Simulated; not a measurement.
# What r²SCAN and CCSD(T) cost for C4H6Cl2Ge

C4H6Cl2Ge (SMILES Cl[CH]1C=C[CH2][GeH]1[Cl]) has 13 atoms, and is taken here as neutral and with spin multiplicity 1. A run at the CCSD(T)/def2-SVP level (154 basis functions) finished in 33 s, on 4 threads of an Arm Neoverse V2. Every run below took under a minute.

Neighbour distances include: Ge–Cl 2.18 Å, Ge–C 1.96 to 1.97 Å, C–Cl 1.84 Å, C–C 1.35 to 1.51 Å. Single points, run with an electronic-structure code. Each one ran with 4 threads of an Arm Neoverse V2.

| Method | Basis | Energy (hartree) | Correlation energy (hartree) | Wall time | Notes |
| --- | --- | --- | --- | --- | --- |
| MP2 | def2-TZVPP (340 functions) | −3150.72497 | −1.28272 | 9.9 s | 23 frozen orbitals |
| CCSD(T) | def2-SVP (154 functions) | −3149.81030 | −1.11979 | 33 s | 23 frozen orbitals |

No cost ratio is given, since the runs differ in settings.

Another geometry was used too. Neighbour distances include: Ge–Cl 2.11 Å, Ge–C 2.00 to 2.01 Å, C–Cl 1.80 Å, C–C 1.33 to 1.50 Å. Single point, run with an electronic-structure code. Settings: def2-SVP (154 functions); no search from other starts. r²SCAN-D4 took 2.0 s on 4 threads of an Arm Neoverse V2. Result: energy −3152.64833 hartree.

The CCSD(T)/def2-SVP run was launched with `dft run input.yaml --threads 4 --pin off --max-ram 7830MiB --events-out events.jsonl --progress --plain --runs-dir runs`.

Times are wall-clock times, each measured once on a shared host, where other jobs can slow it. The program was a development build of December 2026, and later builds may differ in speed. Unless noted, its times include a search for a lower state from other starts. Results belong to these settings; their convergence is not shown here.
